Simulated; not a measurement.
# CrN2 at 2 levels of theory: results, times and hardware

The system is a crystal of composition CrN2. A relaxation of cell and atoms at the r²SCAN level (6 atoms, 10×8×14 k mesh) finished in 6.5 min, on 1 thread of an Intel Xeon 6975P-C (Granite Rapids). Every run below took under ten minutes.

Starting cell: 6 atoms, space group Pnnm, edges of 3.902, 4.810 and 2.784 Å, angles of 90°, 8.71 Å³ per atom. Relaxations of cell and atoms, computed with an electronic-structure code. Further output: populations. Settings: a 10×8×14 k mesh; spin-polarised.

| Method | Basis | Relaxed volume (Å³/atom) | Gap (eV) | Net moment (μB) | Wall time | Hardware | Notes |
| --- | --- | --- | --- | --- | --- | --- | --- |
| PBE | PAW, 420 eV | 8.68 | none | 4.26 | 6.6 min | 1 thread, Arm Neoverse V2 |  |
| r²SCAN | PAW, 500 eV | 8.64 | none | 4.33 | 6.5 min | 1 thread, Intel Xeon 6975P-C (Granite Rapids) | also fields on a grid |

No ratio is drawn from the two times, since the runs differ in hardware and settings.

The r²SCAN run was launched with `dft run input.yaml --threads 1 --pin off --max-ram 2560MiB --backend cpu --events-out ev --progress --plain --runs-dir out`.

Times are wall-clock times, each measured once on a shared host, where other jobs can slow it. The program was a development build of December 2026, and later builds may differ in speed. With spin, its times can include a search for a lower state. Some runs may not have reached the lowest state. The results hold for the settings shown, and need not be converged.
